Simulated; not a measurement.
# Timings for MgAlH2OCl: PBE, CCSD(T) and more

MgAlH2OCl has 6 atoms, and is taken here as neutral and with spin multiplicity 1. A run at the CCSD(T)/def2-TZVPP level (175 basis functions) took 55 s, on 2 threads of an Arm Neoverse V1. Every run below took under a minute.

Neighbour distances: Mg–Cl 2.17 Å, Mg–Al 2.68 Å, Al–O 1.60 Å, H–H 0.75 Å. No bond of normal length joins MgAlOCl and H2, which come within 2.35 Å. Single points, run with an electronic-structure code. Settings: def2-TZVPP (175 functions). Each one ran with 2 threads of an Arm Neoverse V1.

| Method | Energy (hartree) | Correlation energy (hartree) | HOMO–LUMO gap (eV) | Wall time | Notes |
| --- | --- | --- | --- | --- | --- |
| PBE-D4 | −978.72151 | – | – | 1.8 s |  |
| r²SCAN-D4 | −979.12288 | – | – | 4.1 s |  |
| B3LYP-D4 | −979.31295 | – | – | 2.9 s |  |
| PBE0-D4 | −978.78733 | – | 4.84 | 2.8 s |  |
| ωB97M-V | −979.16376 | – | – | 9.0 s |  |
| CCSD(T) | −977.93298 | −0.78260 | – | 55 s | 12 frozen orbitals |

On like hardware and at like settings, r²SCAN-D4 took about 2.3 times as long as PBE-D4, ωB97M-V about 5.0 times and CCSD(T) about 31 times.

The CCSD(T) run was launched with `dft run in.yaml --threads 2 --pin off --events-out ev --progress --plain --max-ram 4352MiB`.

Each time is the wall time of a single run on a shared host, where other jobs can slow it. The times of the program are those of a development build of December 2026. Unless noted, its times include a search for a lower state from other starts. The results hold for the settings shown, and need not be converged.
